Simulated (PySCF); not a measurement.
# The cost of calculations on C2H6Dy

C2H6Dy has 9 atoms, and is taken here with a charge of +2 and with spin multiplicity 1. A run at the r²SCAN level (88 basis functions) needed 4.9 s in PySCF, on 2 threads of an AMD EPYC 9R45 (Zen 5), building on an earlier run. Every run below took under ten seconds.

Neighbour distances: Dy–C 2.11 Å, Dy–H 2.67 to 2.76 Å, C–H 1.11 to 1.12 Å. Single points with forces, computed with PySCF 2.14.0. Settings: Dy lcecp-2-SVP with ECP54, C def2-SVP, H def2-SVP (88 functions); density fitting; 8 f electrons in the core, outside the multiplicity; started from an earlier run. Hardware for each run: 2 threads of an AMD EPYC 9R45 (Zen 5).
- TPSS: 5.3 s; energy −123.03541 hartree, HOMO–LUMO gap 2.89 eV
- r²SCAN: 4.9 s; energy −122.97683 hartree, HOMO–LUMO gap 3.26 eV

No cost ratio is given, because of a start from an earlier run.

The r²SCAN run was launched with `OMP_NUM_THREADS=2 python run.py`.

Each time is the wall time of a single run on a host shared with other jobs, which makes it rough. The results hold for the settings shown, and need not be converged.
